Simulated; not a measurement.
# W24HSe48: results and run times by method

The system is a supercell of composition W24HSe48 with a charge of +1 per cell. A run at the HSE06 level (73 atoms, 1×1×1 shifted k mesh) finished in 68 s, on one NVIDIA H100 GPU and 4 threads of an AMD EPYC 7R13 (Zen 3), building on an earlier run.

Cell: 73 atoms, edges of 11.258, 11.258 and 12.826 Å, angles of 90°, 90° and 120°, 19.29 Å³ per atom. Single points with forces, computed with an electronic-structure code. Settings: no spin polarisation. Each run used one NVIDIA H100 GPU and 4 threads of an AMD EPYC 7R13 (Zen 3).
- PBE (plane waves to 420 eV with PAW (an earlier set); 2×2×2 shifted mesh; started from an earlier run; also populations and analysis of states): 25 s; gap 0.99 eV, largest force 0.047 eV/Å
- r²SCAN (plane waves to 500 eV with PAW (an earlier set); 2×2×2 shifted mesh): 15 s; gap 1.12 eV, largest force 0.355 eV/Å
- HSE06 (plane waves to 420 eV with PAW (an earlier set); 1×1×1 shifted mesh; started from an earlier run; also populations and analysis of states): 68 s; gap 1.90 eV, largest force 0.559 eV/Å

No ratio to PBE is drawn for r²SCAN or HSE06, since the runs differ in settings.

Times are wall-clock times, each measured once on a host shared with other jobs, which makes it rough. Other jobs may have used the GPU too. The times of the program are those of a development build of December 2026. Gaps lie between the cell's highest filled and lowest empty level on the k mesh. The results hold for the settings shown, and need not be converged.
